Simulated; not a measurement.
# Timings for CFLiSn: PBE0 and CCSD(T)

CFLiSn has 4 atoms, and is taken here as neutral and with spin multiplicity 3, which need not be its ground state. A run at the CCSD(T)/def2-TZVPP level (131 basis functions) took 4.3 min, on 1 thread of an AMD EPYC (Zen 3). Every run below took under five minutes.

Neighbour distances include: Sn–F 2.14 Å, Sn–C 2.14 Å, Li–Sn 2.95 Å, Li–F 1.75 Å. Single points, run with an electronic-structure code. Settings: unrestricted; core potential. Each one ran with 1 thread of an AMD EPYC (Zen 3).
- PBE0 (def2-TZVPD, 150 functions; also forces): 36 s; energy −359.60092 hartree, dipole 1.90 D
- CCSD(T) (def2-TZVPP, 131 functions; 6 frozen orbitals): 4.3 min; energy −358.85877 hartree, correlation energy −0.72040 hartree

No cost ratio is given, since the runs differ in settings. ⟨S²⟩ of the unrestricted determinant reaches 2.80, against 2.00 for a pure spin state.

The CCSD(T)/def2-TZVPP run was launched with `dft run input.yaml --threads 1 --pin off --max-ram 2610MiB --events-out events.jsonl --progress --plain --runs-dir runs`.

Times are wall-clock times, each measured once on a host shared with other jobs, which makes it rough. The times of the program are those of a development build of December 2026. Unless noted, its times include a search for a lower state from other starts. The results hold for the settings shown, and need not be converged.
